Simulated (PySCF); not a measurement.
# Timings for C3H8P2: B97-D, PBE0 and more

C3H8P2 (SMILES PCP1CC1) has 13 atoms, and is taken here as neutral and with spin multiplicity 1. An NMR calculation at the PBE0/aug-cc-pVDZ level (195 basis functions) needed 26 s in PySCF, on 1 thread of an Arm Neoverse V2.

Neighbour distances: C–P 1.84 to 1.88 Å, C–C 1.50 Å, P–H 1.40 Å, C–H 1.08 to 1.10 Å. NMR calculations with field gradients, computed with PySCF 2.14.0 (with in-house routines). Settings: density fitting. Each run used 1 thread of an Arm Neoverse V2.

| Method | Basis | Mean C shielding (ppm) | Mean H shielding (ppm) | HOMO–LUMO gap (eV) | Wall time | Notes |
| --- | --- | --- | --- | --- | --- | --- |
| B97-D | 6-31G (69 functions) | 186.6 | 31.60 | 5.84 | 9.0 s |  |
| LC-ωPBE | aug-pcSseg-1 (216 functions) | 186.2 | 30.37 | 10.38 | 54 s |  |
| PBE0 | aug-cc-pVDZ (195 functions) | 190.0 | 30.33 | 6.90 | 26 s | continuum solvent, cyclohexane |

No ratio to B97-D/6-31G is drawn for LC-ωPBE/aug-pcSseg-1 or PBE0/aug-cc-pVDZ, since the runs differ in settings.

Times are wall-clock times, each measured once on a host shared with other jobs, which makes it rough. Results belong to these settings; their convergence is not shown here.
